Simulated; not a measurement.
# The cost of calculations on LiSrSbS3

The system is a periodic cell of composition LiSrSbS3. A run at the PBE0 level (24 atoms, 4×2×2 k mesh) took 5.6 min, on 6 threads of an Intel Xeon Platinum 8488C (Sapphire Rapids). Every run below took under ten minutes.

Starting cell: 24 atoms, space group P2_1/c, edges of 5.930, 12.326 and 7.941 Å, angles of 90°, 90.3° and 90°, 24.18 Å³ per atom. Relaxations of cell and atoms, computed with an electronic-structure code. Settings: a 4×2×4 k mesh; no spin polarisation. Each one ran with 6 threads of an Intel Xeon Platinum 8488C (Sapphire Rapids).

| Method | Basis | Relaxed volume (Å³/atom) | Gap (eV) | Wall time |
| --- | --- | --- | --- | --- |
| PBE | PAW (an earlier set), 420 eV | 25.00 | 1.64 | 1.8 min |
| PBEsol | PAW (an earlier set), 420 eV | 23.52 | 1.39 | 99 s |
| r²SCAN | PAW (an earlier set), 500 eV | 24.71 | 2.09 | 3.3 min |

No ratio to PBE is drawn for r²SCAN, since the runs differ in settings.

Another cell: 24 atoms, space group P2_1/c, edges of 6.001, 12.405 and 7.967 Å, angles of 90°, 90.7° and 90°, 24.71 Å³ per atom. Single point with forces, stress, DOS, Bader charges, populations and fields on a grid, run with an electronic-structure code. Settings: plane waves to 420 eV with PAW (an earlier set); a 4×2×2 k mesh; no spin polarisation. PBE0 took 5.6 min on 6 threads of an Intel Xeon Platinum 8488C (Sapphire Rapids). Result: gap 3.18 eV, pressure −0.5 GPa, largest force 0.201 eV/Å.

The PBE0 run was launched with `dft run input.yaml --threads 6 --pin off --max-ram 14336MiB --backend cpu --events-out ev --progress --plain --runs-dir out`.

Times are wall-clock times, each measured once on a shared host, where other jobs can slow it. The program was a development build of December 2026, and later builds may differ in speed. Gaps are read on the k mesh, which can miss the band edges. The results hold for the settings shown, and need not be converged.
